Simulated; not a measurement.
How long does MP2 take for Ti2Se2?

Ti2Se2 has 4 atoms, and is taken here with a charge of +1 and with spin multiplicity 4, which need not be its ground state. A run at the MP2/def2-TZVP level (186 basis functions) took 30 s, on 4 threads of an Arm Neoverse V1, building on an earlier run.

Neighbour distances: Ti–Se 2.39 Å, Ti–Ti 2.71 Å. Single points, run with an electronic-structure code. Settings: def2-TZVP (186 functions); unrestricted; no search from other starts; started from an earlier run. Hardware for each run: 4 threads of an Arm Neoverse V1.

Method     Energy (hartree)  Correlation energy (hartree)  Wall time  Notes
PBE-D4     −6500.76557       –                             8.5 s
revPBE-D4  −6501.33812       –                             8.5 s
r²SCAN-D4  −6501.83630       –                             22 s
HF         −6496.43798       –                             25 s
PBE0-D4    −6500.93740       –                             19 s
MP2        −6497.55771       −1.11973                      30 s       28 frozen orbitals

No ratio to PBE-D4 is drawn for r²SCAN-D4, PBE0-D4 or MP2, because of a start from an earlier run.

The MP2 run was launched with:
    dft run in.yaml --threads 4 --pin off --events-out ev --progress --plain --max-ram 4787MiB

Times are wall-clock times, each measured once on a shared host, where other jobs can slow it. The times of the program are those of a development build of December 2026. The results hold for the settings shown, and need not be converged.
